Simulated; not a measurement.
# Timings for ZrNH5O3: PBE, CCSD(T) and more

ZrNH5O3 has 10 atoms, and is taken here with a charge of +1 and with spin multiplicity 2. A run at the CCSD(T)/def2-TZVPP level (250 basis functions) needed 22 s, on one NVIDIA H100 GPU and 2 threads of an AMD EPYC 7R13 (Zen 3). Every run below took under a minute.

Neighbour distances: Zr–O 1.93 to 1.94 Å, Zr–N 2.04 Å, O–H 0.95 Å, N–H 1.01 Å. Single points, computed with an electronic-structure code. Settings: unrestricted; core potential.

| Method | Basis | Energy (hartree) | Correlation energy (hartree) | Wall time | Hardware | Notes |
| --- | --- | --- | --- | --- | --- | --- |
| PBE-D4 | def2-TZVPP (250 functions) | −330.25418 | – | 15 s | 2 threads, AMD EPYC 7R13 (Zen 3) |  |
| r²SCAN-D4 | def2-TZVPP (250 functions) | −330.42334 | – | 22 s | 2 threads, AMD EPYC 7R13 (Zen 3) |  |
| B3LYP-D4 | def2-TZVPP (250 functions) | −330.56096 | – | 15 s | 2 threads, AMD EPYC 7R13 (Zen 3) |  |
| PBE0-D4 | def2-TZVPP (250 functions) | −330.21324 | – | 11 s | 2 threads, AMD EPYC 7R13 (Zen 3) |  |
| ωB97M-V | def2-TZVPP (250 functions) | −330.34932 | – | 25 s | 2 threads, AMD EPYC 7R13 (Zen 3) |  |
| B2PLYP | def2-TZVPP (250 functions) | −330.25922 | – | 22 s | 2 threads, AMD EPYC 7R13 (Zen 3) | 4 frozen orbitals |
| MP2 | def2-QZVPP (459 functions) | −329.95269 | −1.36720 | 4.3 s | 1 × NVIDIA H100 + 2 threads, AMD EPYC 7R13 (Zen 3) | 4 frozen orbitals |
| CCSD(T) | def2-TZVPP (250 functions) | −329.87451 | −1.30637 | 22 s | 1 × NVIDIA H100 + 2 threads, AMD EPYC 7R13 (Zen 3) | 4 frozen orbitals |

No ratio to PBE-D4/def2-TZVPP is drawn for the higher levels, because of different hardware or settings or searches for a lower state.

The CCSD(T)/def2-TZVPP run was launched with `dft run in.yaml --threads 2 --pin off --events-out ev --progress --plain --max-ram 22528MiB --backend cuda --devices 0, --max-vram 18GiB`.

Each time is the wall time of a single run on a shared host, where other jobs can slow it. Other jobs may have used the GPU too. The program was a development build of December 2026, and later builds may differ in speed. Unless noted, its times include a search for a lower state from other starts. Results belong to these settings; their convergence is not shown here.
